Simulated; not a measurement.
# What PBE and full CI cost for GaGe

GaGe has 2 atoms, and is taken here with a charge of +1 and with spin multiplicity 5, which need not be its ground state. A run at the full CI/cc-pVDZ level (54 basis functions) needed 26 s, on 1 thread of an AMD EPYC 7B13 (Zen 3). Every run below took under a minute.

Neighbour distances: Ga–Ge 2.47 Å. Single points, computed with an electronic-structure code. Each run used 1 thread of an AMD EPYC 7B13 (Zen 3).

| Method | Basis | Energy (hartree) | Correlation energy (hartree) | Wall time | Notes |
| --- | --- | --- | --- | --- | --- |
| PBE | cc-pVDZ (54 functions) | −4000.75609 | – | 1.6 s | unrestricted |
| r²SCAN | cc-pVDZ (54 functions) | −4001.33828 | – | 3.7 s | unrestricted |
| HF | cc-pVDZ (54 functions) | −3998.20769 | – | 2.0 s | unrestricted |
| B3LYP | cc-pVDZ (54 functions) | −4001.44831 | – | 2.1 s | unrestricted |
| PBE0 | cc-pVDZ (54 functions) | −4000.84929 | – | 2.1 s | unrestricted |
| ωB97M-V | cc-pVDZ (54 functions) | −4001.13775 | – | 9.0 s | unrestricted |
| B2PLYP | cc-pVDZ (54 functions) | −4000.53552 | – | 3.5 s | 28 frozen orbitals; unrestricted |
| MP2 | 6-31G* (70 functions) | −3997.76815 | −0.06304 | 3.6 s | 28 frozen orbitals; restricted open-shell |
| RPA@PBE | cc-pVDZ (54 functions) | −3998.33088 | −0.16005 | 2.6 s | 28 frozen orbitals; unrestricted |
| MRCISD+Q(6,5) | cc-pVDZ (54 functions) | −3998.29169 | – | 3.0 s | frozen core; restricted open-shell |
| CCSD(T) | cc-pVDZ (54 functions) | −3998.29450 | −0.08681 | 4.5 s | 28 frozen orbitals; unrestricted |
| CCSDT | cc-pVDZ (54 functions) | −3998.29615 | −0.08845 | 4.0 s | 28 frozen orbitals; unrestricted; no search from other starts |
| CCSDT(Q) | cc-pVDZ (54 functions) | −3998.29647 | −0.08878 | 9.0 s | 28 frozen orbitals; unrestricted |
| full CI | cc-pVDZ (54 functions) | −3998.29525 | – | 26 s | 28 frozen orbitals; restricted open-shell |

No ratio to PBE/cc-pVDZ is drawn for the higher levels, because of different settings or searches for a lower state. CCSDT(Q)/cc-pVDZ lies 1.97 millihartree below CCSD(T)/cc-pVDZ. The T1 diagnostic reaches 0.069, so coupled cluster is less dependable here than usual.

The full CI/cc-pVDZ run was launched with `dft run in.yaml --threads 1 --pin off --events-out ev --progress --plain --max-ram 2393MiB`.

Each time is the wall time of a single run on a host shared with other jobs, which makes it rough. The times of the program are those of a development build of December 2026. Unless noted, its times include a search for a lower state from other starts. Results belong to these settings; their convergence is not shown here.
